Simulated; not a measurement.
# The cost of calculations on LiSi64C64

The system is a supercell of composition LiSi64C64 with a charge of +1 per cell. A run at the HSE06 level (129 atoms, 1×1×1 shifted k mesh) took 17 s, on one NVIDIA H100 GPU and 4 threads of an AMD EPYC 7R13 (Zen 3), building on an earlier run. Every run below took under a minute.

Cell: 129 atoms, edges of 12.388 Å, angles of 60°, 10.42 Å³ per atom. Single points with forces, computed with an electronic-structure code. Settings: no spin polarisation. Each run used one NVIDIA H100 GPU and 4 threads of an AMD EPYC 7R13 (Zen 3).

| Method | Basis | k mesh | Gap (eV) | Largest force (eV/Å) | Wall time | Notes |
| --- | --- | --- | --- | --- | --- | --- |
| PBE | PAW (an earlier set), 420 eV | 2×2×2 shifted | 1.69 | 0.060 | 9.4 s | started from an earlier run; also populations and analysis of states |
| r²SCAN | PAW (an earlier set), 500 eV | 2×2×2 shifted | 2.04 | 0.106 | 4.2 s |  |
| HSE06 | PAW (an earlier set), 420 eV | 1×1×1 shifted | 2.59 | 0.081 | 17 s | started from an earlier run; also populations and analysis of states |

No ratio to PBE is drawn for r²SCAN or HSE06, since the runs differ in settings.

Times are wall-clock times, each measured once on a shared host, where other jobs can slow it. Other jobs may have used the GPU too. The times of the program are those of a development build of December 2026. Gaps lie between the cell's highest filled and lowest empty level on the k mesh. The results hold for the settings shown, and need not be converged.
